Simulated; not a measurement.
How long does RPA@PBE take for C11H12N4?

C11H12N4 (SMILES CN(C)c1ccc(-c2ncccn2)nc1) has 27 atoms, and is taken here as neutral and with spin multiplicity 1. A run at the RPA@PBE/def2-SVP level (270 basis functions) needed 5.5 s, on 6 threads of an Intel Xeon 6975P-C (Granite Rapids), building on an earlier run. Every run below took under ten seconds.

Neighbour distances: C–N 1.33 to 1.45 Å, C–C 1.39 to 1.48 Å, C–H 1.10 to 1.11 Å. Single points, computed with an electronic-structure code. Settings: no search from other starts; started from an earlier run. Each run used 6 threads of an Intel Xeon 6975P-C (Granite Rapids).

Method     Basis                      Energy (hartree)  Correlation energy (hartree)  HOMO–LUMO gap (eV)  Wall time  Notes
PBE-D4     def2-SVP (270 functions)   −644.16708        –                             2.78                1.9 s
r²SCAN-D4  def2-TZVP (537 functions)  −645.26218        –                             3.00                7.5 s
PBE0-D4    def2-SVP (270 functions)   −644.20345        –                             4.44                3.4 s
MP2        def2-SVP (270 functions)   −642.92031        −2.09151                      –                   6.0 s      15 frozen orbitals
RPA@PBE    def2-SVP (270 functions)   −643.95014        −3.23797                      –                   5.5 s      15 frozen orbitals

No ratio to PBE-D4/def2-SVP is drawn for the higher levels, because of different settings or a start from an earlier run.

The RPA@PBE/def2-SVP run was launched with:
    dft run in.yaml --threads 6 --pin off --events-out ev --progress --plain --max-ram 7833MiB

Each time is the wall time of a single run on a shared host, where other jobs can slow it. The times of the program are those of a development build of December 2026. The results hold for the settings shown, and need not be converged.
